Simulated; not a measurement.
# How long does r²SCAN take for CH4BeGeSi?

CH4BeGeSi has 8 atoms, and is taken here as neutral and with spin multiplicity 1. A run at the r²SCAN-D4/def2-SVP level (93 basis functions) needed 1.7 s, on 2 threads of an Arm Neoverse V2. Every run below took under ten seconds.

Neighbour distances include: Ge–Si 2.49 Å, Ge–C 2.03 Å, Be–Ge 2.47 Å, Si–C 1.91 Å. Single points, computed with an electronic-structure code. Hardware for each run: 2 threads of an Arm Neoverse V2.

| Method | Basis | Energy (hartree) | Wall time | Notes |
| --- | --- | --- | --- | --- |
| r²SCAN-D4 | def2-SVP (93 functions) | −2421.17282 | 1.7 s | no search from other starts |
| HF | STO-3G (41 functions) | −2391.41037 | 0.16 s |  |

No ratio is drawn from the two times, since the runs differ in settings.

The r²SCAN-D4/def2-SVP run was launched with `dft run input.yaml --threads 2 --pin off --max-ram 4350MiB --events-out events.jsonl --progress --plain --runs-dir runs`.

Each time is the wall time of a single run on a host shared with other jobs, which makes it rough. The times of the program are those of a development build of December 2026. Unless noted, its times include a search for a lower state from other starts. Results belong to these settings; their convergence is not shown here.
